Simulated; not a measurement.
# The cost of calculations on BSiH6OCl

BSiH6OCl has 10 atoms, and is taken here as neutral and with spin multiplicity 1. A run at the CCSD(T)/def2-TZVPP level (230 basis functions) finished in 97 s, on 4 threads of an Intel Xeon at 2.5 GHz. Every run below took under five minutes.

Neighbour distances include: B–Cl 1.84 Å, Si–O 1.71 Å, B–O 1.62 Å, Si–H 1.47 to 1.48 Å. The geometry need not be a minimum. Single points, computed with an electronic-structure code. Each one ran with 4 threads of an Intel Xeon at 2.5 GHz.

| Method | Basis | Energy (hartree) | Correlation energy (hartree) | HOMO–LUMO gap (eV) | Wall time | Notes |
| --- | --- | --- | --- | --- | --- | --- |
| BLYP-D4 | def2-TZVPP (230 functions) | −853.47037 | – | – | 3.6 s |  |
| PBE-D4 | def2-TZVPP (230 functions) | −853.03103 | – | – | 3.6 s |  |
| B97M-V | def2-TZVPP (230 functions) | −853.29419 | – | – | 12 s |  |
| r²SCAN-D4 | def2-TZVPP (230 functions) | −853.38877 | – | – | 7.0 s |  |
| HF | STO-3G (34 functions) | −841.97940 | – | – | 0.50 s |  |
| B3LYP-D4 | def2-TZVPP (230 functions) | −853.56212 | – | – | 4.6 s |  |
| PBE0-D4 | def2-TZVPP (230 functions) | −853.11092 | – | 6.68 | 5.5 s |  |
| ωB97M-V | def2-TZVPP (230 functions) | −853.40816 | – | – | 10 s |  |
| PBE-QIDH | def2-TZVPP (230 functions) | −852.92903 | – | – | 11 s | 12 frozen orbitals |
| MP2 | def2-QZVPP (434 functions) | −852.37585 | −0.74409 | – | 41 s | 12 frozen orbitals |
| RPA@PBE | def2-TZVPP (230 functions) | −852.73114 | −1.17932 | – | 7.5 s | 12 frozen orbitals |
| CCSD(T) | def2-TZVPP (230 functions) | −852.37035 | −0.76582 | – | 97 s | 12 frozen orbitals |

With matching settings and hardware, PBE-QIDH/def2-TZVPP took about 2.9 times as long as PBE-D4/def2-TZVPP, RPA@PBE/def2-TZVPP about 2.1 times and CCSD(T)/def2-TZVPP about 27 times. No ratio to PBE-D4/def2-TZVPP is drawn for MP2/def2-QZVPP, since the runs differ in settings.

The CCSD(T)/def2-TZVPP run was launched with `dft run in.yaml --threads 4 --pin off --events-out ev --progress --plain --max-ram 9574MiB`.

Times are wall-clock times, each measured once on a shared host, where other jobs can slow it. The program was a development build of December 2026, and later builds may differ in speed. Unless noted, its times include a search for a lower state from other starts. The results hold for the settings shown, and need not be converged.
